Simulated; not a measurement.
Timings for In30GeO48: PBE and r²SCAN

The system is a supercell of composition In30GeO48 with a charge of −1 per cell. A run at the r²SCAN level (79 atoms, 1×1×1 k mesh) finished in 41 s, on 8 threads of an Arm Neoverse V2. Every run below took under a minute.

Cell: 79 atoms, edges of 10.289 Å, angles of 90°, 13.79 Å³ per atom. Single points with forces, run with an electronic-structure code. Settings: a 1×1×1 k mesh; spin-polarised; total moment held. Hardware for each run: 8 threads of an Arm Neoverse V2.

Method  Basis                         Gap (eV)  Largest force (eV/Å)  Net moment (μB)  Wall time  Notes
PBE     PAW (an earlier set), 420 eV  0.07      0.041                 1.00             16 s       started from an earlier run
r²SCAN  PAW (an earlier set), 500 eV  0.15      0.296                 1.00             41 s

No ratio is drawn from the two times, since the runs differ in settings.

The r²SCAN run was launched with:
    dft run input.yaml --threads 8 --pin off --max-ram 19783MiB --backend cpu --events-out ev --progress --plain --runs-dir out

Each time is the wall time of a single run on a shared host, where other jobs can slow it. The program was a development build of December 2026, and later builds may differ in speed. With spin, its times can include a search for a lower state. Gaps lie between the cell's highest filled and lowest empty level on the k mesh. Results belong to these settings; their convergence is not shown here.
